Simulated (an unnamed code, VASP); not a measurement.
# Timings for Si18N24O: PBE, HSE06 and more

The system is a supercell of composition Si18N24O with a charge of −2 per cell. A run at the HSE06 level (43 atoms, 1×1×1 shifted k mesh) needed 4.7 s in the unnamed code, on one NVIDIA H100 GPU and 4 threads of an AMD EPYC 7R13 (Zen 3).

Cell: 43 atoms, edges of 7.664, 7.664 and 8.779 Å, angles of 90°, 90° and 120°, 10.38 Å³ per atom. Single points with forces, run with the unnamed code. Settings: no spin polarisation. Hardware for each run: one NVIDIA H100 GPU and 4 threads of an AMD EPYC 7R13 (Zen 3).

| Method | Basis | k mesh | Gap (eV) | Largest force (eV/Å) | Wall time |
| --- | --- | --- | --- | --- | --- |
| PBE | PAW, 420 eV | 2×2×2 shifted | 3.88 | 0.211 | 1.4 s |
| r²SCAN | PAW, 500 eV | 1×1×1 shifted | 4.61 | 0.421 | 1.6 s |
| HSE06 | PAW, 420 eV | 1×1×1 shifted | 5.55 | 0.639 | 4.7 s |

No ratio to PBE is drawn for r²SCAN or HSE06, since the runs differ in settings.

Another structure of this composition: 43 atoms, edges of 7.663, 7.663 and 8.778 Å, angles of 90°, 90° and 120°, 10.38 Å³ per atom. Single points with forces and stress, computed with VASP 6.6.1. Settings: plane waves to 520 eV with PAW (N, O, Si); a 1×1×1 shifted k mesh; no spin polarisation.

| Method | Largest force (eV/Å) | Hardware | Notes |
| --- | --- | --- | --- |
| PBE | 0.096 | 1 MPI rank, Intel Xeon Platinum 8259CL (Cascade Lake) | symmetry off; also fields on a grid |
| r²SCAN | 0.416 | 1 MPI rank, Intel Xeon Platinum 8259CL (Cascade Lake) |  |
| HSE06 | 0.556 | 1 × NVIDIA H100 + 1 MPI rank, AMD EPYC 7R13 (Zen 3) | PRECFOCK = Fast |

Each step of the HSE06 (VASP) run was launched with `mpirun -np 1 vasp_std > vasp.out`.

Times are wall-clock times, each measured once on a host shared with other jobs, which makes it rough. Other jobs may have used the GPU too. The unnamed code was a development build of December 2026, and later builds may differ in speed. Gaps lie between the cell's highest filled and lowest empty level on the k mesh. The 1×1×1 mesh is coarse, and a denser one would cost more. The results hold for the settings shown, and need not be converged.
